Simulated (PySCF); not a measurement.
# C7H10Si at 2 levels of theory: results, times and hardware

C7H10Si (SMILES C=CCC1=CC=C[SiH2]1) has 18 atoms, and is taken here as neutral and with spin multiplicity 1. An NMR calculation at the PBE0/pcSseg-1 level (193 basis functions) needed 32 s in PySCF, on 1 thread of an AMD EPYC 7R43 (Zen 3). Every run below took under a minute.

Neighbour distances: Si–C 1.88 to 1.90 Å, C–C 1.32 to 1.50 Å, Si–H 1.46 Å, C–H 1.08 to 1.10 Å. NMR calculations, run with PySCF 2.14.0 (with in-house routines). Settings: density fitting. Each run used 1 thread of an AMD EPYC 7R43 (Zen 3).
- PBE0 (pcSseg-1, 193 functions; also field gradients): 32 s; mean C shielding 56.8 ppm, mean H shielding 26.48 ppm, HOMO–LUMO gap 5.00 eV
- X3LYP (STO-3G, 54 functions): 7.7 s; mean C shielding 130.8 ppm, mean H shielding 28.71 ppm, HOMO–LUMO gap 5.91 eV

No cost ratio is given, since the runs differ in settings.

Times are wall-clock times, each measured once on a host shared with other jobs, which makes it rough. The results hold for the settings shown, and need not be converged.
